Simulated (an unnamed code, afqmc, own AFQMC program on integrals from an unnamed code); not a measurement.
# CH2Ge: results and run times by method

CH2Ge has 4 atoms, and is taken here with a charge of +1 and with spin multiplicity 2. A run at the CCSDTQ/cc-pVDZ level (51 basis functions) needed 71 s in the unnamed code, on one NVIDIA H100 GPU and 2 threads of an AMD EPYC 7R13 (Zen 3).

Neighbour distances: Ge–C 1.90 Å, Ge–H 1.59 Å, C–H 1.09 Å. Single points, computed with the unnamed code. Settings: cc-pVDZ (51 functions).

| Method | Energy (hartree) | Correlation energy (hartree) | Wall time | Hardware | Notes |
| --- | --- | --- | --- | --- | --- |
| PBE | −2115.44073 | – | 2.3 s | 1 thread, AMD EPYC 7R13 (Zen 3) | unrestricted |
| r²SCAN | −2115.76970 | – | 3.6 s | 1 thread, AMD EPYC 7R13 (Zen 3) | unrestricted |
| HF | −2113.95583 | – | 2.8 s | 1 thread, AMD EPYC 7R13 (Zen 3) | unrestricted |
| B3LYP | −2115.85562 | – | 2.0 s | 1 thread, AMD EPYC 7R13 (Zen 3) | unrestricted |
| PBE0 | −2115.49258 | – | 2.5 s | 1 thread, AMD EPYC 7R13 (Zen 3) | unrestricted |
| ωB97M-V | −2115.66593 | – | 11 s | 1 thread, AMD EPYC 7R13 (Zen 3) | unrestricted |
| B2PLYP | −2115.34359 | – | 6.5 s | 1 thread, AMD EPYC 7R13 (Zen 3) | 15 frozen orbitals; unrestricted |
| RPA@PBE | −2114.24920 | −0.35038 | 3.1 s | 1 thread, AMD EPYC 7R13 (Zen 3) | 15 frozen orbitals; unrestricted |
| CCSD(T) | −2114.14973 | −0.19390 | 16 s | 1 thread, AMD EPYC 7R13 (Zen 3) | 15 frozen orbitals; unrestricted |
| CCSDT(Q) | −2114.15560 | −0.22918 | 24 s | 1 thread, AMD EPYC 7R13 (Zen 3) | 15 frozen orbitals; restricted open-shell |
| CCSDTQ | −2114.15560 | −0.22918 | 71 s | 1 × NVIDIA H100 + 2 threads, AMD EPYC 7R13 (Zen 3) | 15 frozen orbitals; restricted open-shell |

No ratio to PBE is drawn for the higher levels, because of different hardware or settings or searches for a lower state. ⟨S²⟩ of the unrestricted determinant reaches 1.51, against 0.75 for a pure spin state. The T1 diagnostic reaches 0.073, so coupled cluster is less dependable here than usual.

Another geometry was used too. Neighbour distances: Ge–C 1.70 Å, Ge–H 1.53 Å, C–H 1.08 Å. Single point, run with afqmc (an in-house AFQMC program). Settings: cc-pVTZ (101 functions); unrestricted; 9 correlated electrons; integrals made beforehand. AFQMC/HF (phaseless, with the HF trial state; statistical error 0.89 millihartree) on one NVIDIA H100 GPU and 2 threads of an AMD EPYC 7R13 (Zen 3). Result: energy −2114.27415 hartree.

The CCSDTQ/cc-pVDZ run was launched with `dft run in.yaml --threads 2 --pin off --events-out ev --progress --plain --max-ram 16896MiB --backend cuda --devices 0, --max-vram 18GiB`.

Times are wall-clock times, each measured once on a host shared with other jobs, which makes it rough. Other jobs may have used the GPU too. The times of the unnamed code are those of a development build of December 2026. Unless noted, its times include a search for a lower state from other starts. The results hold for the settings shown, and need not be converged.
